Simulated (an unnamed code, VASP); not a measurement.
# Timings for Al4: PBE, HSE06 and more

The system is a wire of composition Al4. A run at the HSE06 level (4 atoms, 1×1×13 shifted k mesh) needed 24 min in VASP, with 1 MPI rank on an AMD EPYC 7R13 (Zen 3).

Cell: 4 atoms, edges of 11.700, 9.300 and 5.016 Å, angles of 90°. Single points with forces, stress and populations, run with VASP 6.6.1. Settings: spin-polarised.
- PBE (plane waves to 520 eV with PAW (Al); 1×1×13 mesh): 6.0 min with 1 MPI rank on an Intel Xeon Platinum 8259CL (Cascade Lake); no gap, largest force 0.002 eV/Å, net moment 0.01 μB
- HSE06 (plane waves to 400 eV with PAW (Al); 1×1×13 shifted mesh): 24 min with 1 MPI rank on an AMD EPYC 7R13 (Zen 3); no gap, largest force 0.081 eV/Å, net moment 0.00 μB

No ratio is drawn from the two times, since the runs differ in hardware and settings. The time of HSE06 includes a first step with PBE, which took 2.5 min.

Another structure of this composition, at the start: 4 atoms, edges of 11.700, 9.300 and 5.081 Å, angles of 90°. Relaxation of the atoms and part of the cell, run with the unnamed code. Further output: populations and fields on a grid. Settings: plane waves to 500 eV with PAW; a 1×1×13 k mesh; spin-polarised; r²SCAN. Result: no gap, net moment 0.14 μB.

Each step of the HSE06 run was launched with `mpirun -np 1 vasp_std > vasp.out`.

Times are wall-clock times, each measured once on a shared host, where other jobs can slow it. The 1×1×13 mesh is coarse, and a denser one would cost more. Some runs may not have reached the lowest state. The results hold for the settings shown, and need not be converged.
